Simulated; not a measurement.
# Timings for C12H12W: PBE, r²SCAN0 and more

C12H12W has 25 atoms, and is taken here with a charge of +1 and with spin multiplicity 2. A run at the r²SCAN0-D4/def2-TZVP level (484 basis functions) needed 4.5 s, on one NVIDIA H100 GPU and 2 threads of an AMD EPYC 7R13 (Zen 3), building on an earlier run. Every run below took under ten seconds.

Neighbour distances: W–C 2.15 to 2.37 Å, C–C 1.31 to 1.45 Å, C–H 1.09 to 1.10 Å. Single points, computed with an electronic-structure code. Settings: def2-TZVP (484 functions); unrestricted; no search from other starts; density fitting; core potential; started from an earlier run. Hardware for each run: one NVIDIA H100 GPU and 2 threads of an AMD EPYC 7R13 (Zen 3).
- PBE-D4: 3.0 s; energy −530.98697 hartree
- r²SCAN-D4: 4.2 s; energy −531.29814 hartree
- r²SCAN0-D4: 4.5 s; energy −531.18945 hartree
- r²SCANh-D4: 4.2 s; energy −531.25346 hartree
- ωB97X-V: 6.5 s; energy −531.35913 hartree

No ratio to PBE-D4 is drawn for the higher levels, because of a start from an earlier run.

The r²SCAN0-D4 run was launched with `dft run in.yaml --threads 2 --pin off --events-out ev --progress --plain --max-ram 31744MiB --backend cuda --devices 0, --max-vram 18GiB`.

Times are wall-clock times, each measured once on a shared host, where other jobs can slow it. Other jobs may have used the GPU too. The program was a development build of December 2026, and later builds may differ in speed. The results hold for the settings shown, and need not be converged.
